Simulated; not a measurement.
# How long does CCSD(T) take for C2H4BF?

C2H4BF has 8 atoms, and is taken here as neutral and with spin multiplicity 1. A run at the CCSD(T)/def2-TZVPP level (180 basis functions) needed 47 s, on 2 threads of an Arm Neoverse V1.

Neighbour distances include: C–C 1.32 Å, B–C 1.36 Å, F–H 0.94 Å, C–H 1.09 Å. No bond of normal length joins C2H3B and HF, which come within 2.03 Å. Single points, computed with an electronic-structure code. Settings: def2-TZVPP (180 functions). Each one ran with 2 threads of an Arm Neoverse V1.
- PBE-D4: 1.7 s; energy −203.05117 hartree
- r²SCAN-D4: 3.3 s; energy −203.18162 hartree
- B3LYP-D4: 2.2 s; energy −203.31320 hartree
- PBE0-D4: 2.3 s; energy −203.06032 hartree, HOMO–LUMO gap 3.99 eV
- ωB97M-V: 7.5 s; energy −203.21135 hartree
- CCSD(T) (4 frozen orbitals): 47 s; energy −202.89769 hartree, correlation energy −0.73311 hartree

At the same numerical settings on the same kind of machine, r²SCAN-D4 took about 1.9 times as long as PBE-D4, ωB97M-V about 4.4 times and CCSD(T) about 27 times.

The CCSD(T) run was launched with `dft run in.yaml --threads 2 --pin off --events-out ev --progress --plain --max-ram 4352MiB`.

Each time is the wall time of a single run on a shared host, where other jobs can slow it. The program was a development build of December 2026, and later builds may differ in speed. Unless noted, its times include a search for a lower state from other starts. The results hold for the settings shown, and need not be converged.
